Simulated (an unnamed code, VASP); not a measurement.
# Sr2OsH6: results and run times by method

The system is a crystal of composition Sr2OsH6. A relaxation of cell and atoms at the r²SCAN+rVV10 level (9 atoms, 6×6×4 k mesh) finished in 3.2 h in VASP, with 1 MPI rank on an Intel Xeon (Emerald Rapids).

Starting cell: 9 atoms, space group C222, edges of 5.394, 5.394 and 7.851 Å, angles of 90°, 90° and 140.7°, 16.08 Å³ per atom. Relaxation of cell and atoms, run with VASP 6.6.1. Settings: plane waves to 660 eV with PAW (H, Os, Sr_sv); a 6×6×4 k mesh; no spin polarisation. r²SCAN+rVV10 took 3.2 h with 1 MPI rank on an Intel Xeon (Emerald Rapids). Result: relaxed volume 16.42 Å³/atom, no gap.

The time of r²SCAN+rVV10 includes a first relaxation with PBE, which took 41 min.

Starting cell: 9 atoms, space group C222, edges of 4.523, 4.523 and 6.256 Å, angles of 90°, 90° and 120°, 12.31 Å³ per atom. Relaxation of cell and atoms, run with the unnamed code. Settings: plane waves to 420 eV with PAW; a 6×6×4 k mesh; no spin polarisation; PBEsol. Result: relaxed volume 16.08 Å³/atom, no gap.

Each step of the r²SCAN+rVV10 run was launched with `mpirun -np 1 vasp_std > vasp.out`.

Each time is the wall time of a single run on a host shared with other jobs, which makes it rough. The results hold for the settings shown, and need not be converged.
